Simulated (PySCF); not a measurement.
How long does PBE0 take for C5H9Cl2?

C5H9Cl2 (SMILES C[C+](C)CC(Cl)Cl) has 16 atoms, and is taken here with a charge of +1 and with spin multiplicity 1. An NMR calculation at the PBE0/pcSseg-1 level (178 basis functions) took 30 s in PySCF, on 1 thread of an Arm Neoverse V1. Every run below took under a minute.

Neighbour distances: C–Cl 1.78 Å, C–C 1.44 to 1.56 Å, C–H 1.09 to 1.11 Å. NMR calculations, run with PySCF 2.14.0 (with in-house routines). Settings: density fitting. Hardware for each run: 1 thread of an Arm Neoverse V1.

Method  Basis                     Mean C shielding (ppm)  Mean H shielding (ppm)  HOMO–LUMO gap (eV)  Wall time  Notes
B97-2   MINI (52 functions)       125.8                   26.09                   3.01                4.6 s
PBE0    pcSseg-1 (178 functions)  68.0                    26.90                   4.65                30 s       also fields on a grid

No cost ratio is given, since the runs differ in settings.

Each time is the wall time of a single run on a host shared with other jobs, which makes it rough. Results belong to these settings; their convergence is not shown here.
